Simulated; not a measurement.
# How long does CCSD(T) take for GeSiN2H8O?

GeSiN2H8O (SMILES [NH2][GeH2][SiH](N)O) has 13 atoms, and is taken here as neutral and with spin multiplicity 1. A run at the CCSD(T)/def2-TZVPP level (295 basis functions) finished in 8.0 s, on one NVIDIA H100 GPU and 2 threads of an AMD EPYC 7R13 (Zen 3). Every run below took under ten seconds.

Neighbour distances include: Ge–Si 2.38 Å, Ge–N 1.85 Å, Si–O 1.66 Å, Si–N 1.71 Å. Single points, computed with an electronic-structure code. Hardware for each run: one NVIDIA H100 GPU and 2 threads of an AMD EPYC 7R13 (Zen 3).

| Method | Basis | Energy (hartree) | Correlation energy (hartree) | HOMO–LUMO gap (eV) | Dipole (D) | Wall time | Notes |
| --- | --- | --- | --- | --- | --- | --- | --- |
| PBE-D4 | def2-TZVPP (295 functions) | −2555.54944 | – | 4.99 | 2.56 | 8.0 s | also forces |
| r²SCAN-D4 | def2-TZVPP (295 functions) | −2556.09666 | – | 5.69 | 2.63 | 4.8 s | also forces |
| B3LYP-D4 | def2-TZVPP (295 functions) | −2556.31828 | – | 6.73 | 2.62 | 6.5 s | also forces |
| PBE0-D4 | def2-TZVPP (295 functions) | −2555.64192 | – | 7.24 | – | 4.7 s |  |
| ωB97X-V | def2-TZVPP (295 functions) | −2555.93218 | – | 11.60 | – | 3.5 s |  |
| B2PLYP | def2-TZVPP (295 functions) | −2555.60214 | – | – | – | 2.5 s | 17 frozen orbitals |
| MP2 | def2-QZVPP (570 functions) | −2554.35606 | −1.38133 | – | – | 6.0 s | 17 frozen orbitals |
| CCSD(T) | def2-TZVPP (295 functions) | −2554.04670 | −1.13277 | – | – | 8.0 s | 17 frozen orbitals |

No ratio to PBE-D4/def2-TZVPP is drawn for the higher levels, because of different settings or a GPU on a shared host.

The CCSD(T)/def2-TZVPP run was launched with `dft run in.yaml --threads 2 --pin off --events-out ev --progress --plain --max-ram 32768MiB --backend cuda --devices 0, --max-vram 18GiB`.

Times are wall-clock times, each measured once on a host shared with other jobs, which makes it rough. Other jobs may have used the GPU too. The program was a development build of December 2026, and later builds may differ in speed. Unless noted, its times include a search for a lower state from other starts. The results hold for the settings shown, and need not be converged.
